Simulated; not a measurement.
# BSiHO at 13 levels of theory: results, times and hardware

BSiHO has 4 atoms, and is taken here with a charge of +1 and with spin multiplicity 4, which need not be its ground state. A run at the CCSD(T)/def2-QZVPP level (214 basis functions) took 67 s, on 4 threads of an Arm Neoverse V1. Every run below took under five minutes.

Neighbour distances: Si–O 1.51 Å, B–Si 1.80 Å, B–H 1.18 Å. Single points, computed with an electronic-structure code.

| Method | Basis | Energy (hartree) | Correlation energy (hartree) | Wall time | Hardware | Notes |
| --- | --- | --- | --- | --- | --- | --- |
| PBE | cc-pVDZ (51 functions) | −389.34117 | – | 9.0 s | 1 thread, Arm Neoverse V2 | unrestricted |
| r²SCAN | cc-pVDZ (51 functions) | −389.53410 | – | 12 s | 1 thread, Arm Neoverse V2 | unrestricted; also forces |
| HF | cc-pVDZ (51 functions) | −388.58963 | – | 1.1 s | 1 thread, Arm Neoverse V2 | unrestricted |
| B3LYP | cc-pVDZ (51 functions) | −389.62985 | – | 3.3 s | 1 thread, Arm Neoverse V2 | unrestricted |
| BHLYP | cc-pVDZ (51 functions) | −389.57255 | – | 3.0 s | 1 thread, Arm Neoverse V2 | unrestricted |
| HSE06 | cc-pVDZ (51 functions) | −389.36392 | – | 3.6 s | 1 thread, Arm Neoverse V2 | unrestricted |
| B2PLYP | cc-pVDZ (51 functions) | −389.39318 | – | 4.6 s | 1 thread, Arm Neoverse V2 | 7 frozen orbitals; unrestricted |
| MP2 | cc-pVDZ (51 functions) | −388.84042 | −0.25078 | 1.9 s | 1 thread, Arm Neoverse V2 | 7 frozen orbitals; unrestricted |
| RPA@PBE | cc-pVDZ (51 functions) | −389.03644 | −0.47433 | 11 s | 1 thread, Arm Neoverse V2 | 7 frozen orbitals; unrestricted |
| SC-NEVPT2(11,8) | 6-31G (33 functions) | −388.61601 | – | 4.3 s | 1 thread, Arm Neoverse V2 | restricted open-shell |
| CCSD(T) | cc-pVDZ (51 functions) | −388.88450 | −0.29487 | 11 s | 1 thread, Arm Neoverse V2 | 7 frozen orbitals; unrestricted; also forces |
| CCSD(T) | def2-TZVPP (118 functions) | −389.01831 | −0.36720 | 24 s | 1 × NVIDIA H100 + 2 threads, AMD EPYC 7R13 (Zen 3) | 7 frozen orbitals; unrestricted |
| CCSD(T) | def2-QZVPP (214 functions) | −389.05668 | −0.39212 | 67 s | 4 threads, Arm Neoverse V1 | 7 frozen orbitals; unrestricted |
| CCSDT | 6-31G (33 functions) | −389.26100 | −0.19767 | 84 s | 1 thread, Arm Neoverse V2 | no frozen orbitals; restricted open-shell; scalar-relativistic |
| CCSDT(Q) | cc-pVDZ (51 functions) | −388.88696 | −0.29732 | 60 s | 1 thread, Arm Neoverse V2 | 7 frozen orbitals; unrestricted |

No ratio to PBE/cc-pVDZ is drawn for the higher levels, because of different hardware or settings or searches for a lower state. CCSDT(Q)/cc-pVDZ lies 2.46 millihartree below CCSD(T)/cc-pVDZ.

The CCSD(T)/def2-QZVPP run was launched with `dft run in.yaml --threads 4 --pin off --events-out ev --progress --plain --max-ram 9574MiB`.

Each time is the wall time of a single run on a shared host, where other jobs can slow it. Other jobs may have used the GPU too. The program was a development build of December 2026, and later builds may differ in speed. Unless noted, its times include a search for a lower state from other starts. The results hold for the settings shown, and need not be converged.
